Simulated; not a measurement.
# Timings for C2H3LiMgSi: HF and r²SCAN

C2H3LiMgSi has 8 atoms, and is taken here as neutral and with spin multiplicity 1. A run at the r²SCAN-D4/def2-SVP level (88 basis functions) needed 2.0 s, on 2 threads of an Intel Xeon Platinum 8259CL (Cascade Lake).

Neighbour distances include: Mg–Si 2.49 Å, Si–C 1.90 to 2.23 Å, Mg–C 2.13 Å, Li–Si 2.70 Å. Single points, computed with an electronic-structure code. Each run used 2 threads of an Intel Xeon Platinum 8259CL (Cascade Lake).
- r²SCAN-D4 (def2-SVP, 88 functions; no search from other starts): 2.0 s; energy −574.57825 hartree
- HF (STO-3G, 36 functions): 0.22 s; energy −566.43439 hartree

No ratio is drawn from the two times, since the runs differ in settings.

The r²SCAN-D4/def2-SVP run was launched with `dft run input.yaml --threads 2 --pin off --max-ram 4350MiB --events-out events.jsonl --progress --plain --runs-dir runs`.

Each time is the wall time of a single run on a shared host, where other jobs can slow it. The program was a development build of December 2026, and later builds may differ in speed. Unless noted, its times include a search for a lower state from other starts. The results hold for the settings shown, and need not be converged.
